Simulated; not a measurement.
# CH5BClLiSi at 2 levels of theory: results, times and hardware

CH5BClLiSi has 10 atoms, and is taken here as neutral and with spin multiplicity 1. A run at the r²SCAN-D4/def2-SVP level (98 basis functions) needed 1.8 s, on 2 threads of an Arm Neoverse V2. Every run below took under ten seconds.

Neighbour distances include: Si–Cl 2.18 Å, Li–Cl 2.22 Å, B–Si 1.96 Å, B–C 1.47 Å. Single points, run with an electronic-structure code. Hardware for each run: 2 threads of an Arm Neoverse V2.

| Method | Basis | Energy (hartree) | Wall time | Notes |
| --- | --- | --- | --- | --- |
| r²SCAN-D4 | def2-SVP (98 functions) | −822.84272 | 1.8 s | no search from other starts |
| HF | STO-3G (38 functions) | −812.29256 | 0.14 s |  |

No cost ratio is given, since the runs differ in settings.

The r²SCAN-D4/def2-SVP run was launched with `dft run input.yaml --threads 2 --pin off --max-ram 4350MiB --events-out events.jsonl --progress --plain --runs-dir runs`.

Each time is the wall time of a single run on a host shared with other jobs, which makes it rough. The program was a development build of December 2026, and later builds may differ in speed. Unless noted, its times include a search for a lower state from other starts. Results belong to these settings; their convergence is not shown here.
